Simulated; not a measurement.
# ZrOs2 at 2 levels of theory: results, times and hardware

The system is a crystal of composition ZrOs2. A run at the r²SCAN level (3 atoms, 12×12×12 k mesh) finished in 17 s, on 1 thread of an Intel Xeon at 2.7 GHz.

Cell: 3 atoms, space group P6/mmm, edges of 4.423, 4.423 and 3.026 Å, angles of 90°, 90° and 120°, 17.09 Å³ per atom. Single points with forces and stress, computed with an electronic-structure code. Settings: a 12×12×12 k mesh; no spin polarisation. Each run used 1 thread of an Intel Xeon at 2.7 GHz.

| Method | Basis | Gap (eV) | Pressure (GPa) | Wall time | Notes |
| --- | --- | --- | --- | --- | --- |
| PBE | PAW, 420 eV | none | 0.0 | 37 s | also bands on a path, DOS, Bader charges, populations and fields on a grid |
| r²SCAN | PAW, 500 eV | none | −3.2 | 17 s |  |

No cost ratio is given, since the runs differ in settings.

The r²SCAN run was launched with `dft run input.yaml --threads 1 --pin off --max-ram 2560MiB --backend cpu --events-out ev --progress --plain --runs-dir out`.

Times are wall-clock times, each measured once on a shared host, where other jobs can slow it. The program was a development build of December 2026, and later builds may differ in speed. The results hold for the settings shown, and need not be converged.
